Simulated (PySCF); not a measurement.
Timings for C9H18Ge: B97-2 and PBE0

C9H18Ge (SMILES C1CC[CH]([GeH]2[CH2]CC[CH2]2)C1) has 28 atoms, and is taken here as neutral and with spin multiplicity 1. An NMR calculation at the PBE0/pcSseg-1 level (284 basis functions) took 3.3 min in PySCF, on 1 thread of an AMD EPYC.

Neighbour distances: Ge–C 1.96 to 1.98 Å, C–C 1.53 to 1.55 Å, Ge–H 1.55 Å, C–H 1.10 to 1.11 Å. NMR calculations, computed with PySCF 2.14.0 (with in-house routines). Settings: pcSseg-1 (284 functions); density fitting. Each run used 1 thread of an AMD EPYC.

Method  Mean C shielding (ppm)  Mean H shielding (ppm)  HOMO–LUMO gap (eV)  Wall time  Notes
B97-2   158.3                   29.96                   8.53                3.0 min
PBE0    159.3                   29.86                   8.75                3.3 min    also field gradients

No ratio is drawn from the two times, since the runs differ in settings.

Each time is the wall time of a single run on a shared host, where other jobs can slow it. The results hold for the settings shown, and need not be converged.
